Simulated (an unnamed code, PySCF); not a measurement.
# The cost of calculations on Si3H8O

Si3H8O (SMILES O[SiH2][SiH2][SiH3]) has 12 atoms, and is taken here as neutral and with spin multiplicity 1. A run at the CCSD(T)/def2-TZVPP level (269 basis functions) needed 2.0 min in the unnamed code, on 4 threads of an Arm Neoverse V1.

Neighbour distances: Si–Si 2.34 to 2.35 Å, Si–O 1.65 Å, Si–H 1.48 to 1.49 Å, O–H 0.96 Å. Single points, run with the unnamed code. Hardware for each run: 4 threads of an Arm Neoverse V1.

| Method | Basis | Energy (hartree) | Correlation energy (hartree) | HOMO–LUMO gap (eV) | Dipole (D) | Wall time | Notes |
| --- | --- | --- | --- | --- | --- | --- | --- |
| LDA | def2-TZVPP (269 functions) | −944.51639 | – | 4.88 | – | 1.4 s |  |
| BLYP-D4 | def2-TZVPP (269 functions) | −948.58883 | – | 5.02 | – | 2.0 s |  |
| B97M-V | def2-TZVPP (269 functions) | −948.36338 | – | 5.47 | – | 9.5 s |  |
| r²SCAN-D4 | def2-TZVPP (269 functions) | −948.48894 | – | 5.56 | 1.21 | 4.7 s | also forces |
| HSE06-D4 | def2-TZVPP (269 functions) | −948.13777 | – | 6.22 | – | 3.7 s |  |
| PBE0-D4 | def2-TZVPP (269 functions) | −948.16237 | – | 6.98 | – | 3.1 s |  |
| r²SCAN0-D4 | def2-TZVPP (269 functions) | −948.46821 | – | 7.31 | – | 5.5 s |  |
| PBE-QIDH | def2-TZVPP (269 functions) | −947.88872 | – | – | – | 5.5 s | 16 frozen orbitals |
| MP2 | def2-QZVPP (507 functions) | −947.12304 | −0.66996 | – | – | 21 s | 16 frozen orbitals |
| RPA@PBE | def2-TZVPP (269 functions) | −947.49613 | −1.13819 | – | – | 4.7 s | 16 frozen orbitals |
| CCSD(T) | def2-TZVPP (269 functions) | −947.13252 | −0.71034 | – | – | 2.0 min | 16 frozen orbitals |

With matching settings and hardware, PBE-QIDH/def2-TZVPP took about 4.1 times as long as LDA/def2-TZVPP, RPA@PBE/def2-TZVPP about 3.5 times and CCSD(T)/def2-TZVPP about 87 times. No ratio to LDA/def2-TZVPP is drawn for r²SCAN-D4/def2-TZVPP or MP2/def2-QZVPP, since the runs differ in settings.

Another geometry was used too. Neighbour distances: Si–Si 2.31 Å, Si–O 1.63 Å, Si–H 1.46 to 1.48 Å, O–H 0.95 Å. NMR calculations, run with PySCF 2.14.0 (with in-house routines). Settings: density fitting. Each one ran with 1 thread of an Intel Xeon Platinum 8488C (Sapphire Rapids).

| Method | Basis | Mean H shielding (ppm) | HOMO–LUMO gap (eV) | Notes |
| --- | --- | --- | --- | --- |
| PW91 | aug-pcSseg-1 (197 functions) | 27.93 | 5.08 | also fields on a grid |
| PBE0 | 6-311G** (144 functions) | 28.35 | 7.23 |  |

The CCSD(T)/def2-TZVPP run was launched with `dft run in.yaml --threads 4 --pin off --events-out ev --progress --plain --max-ram 10444MiB`.

Each time is the wall time of a single run on a host shared with other jobs, which makes it rough. The unnamed code was a development build of December 2026, and later builds may differ in speed. Unless noted, its times include a search for a lower state from other starts. Results belong to these settings; their convergence is not shown here.
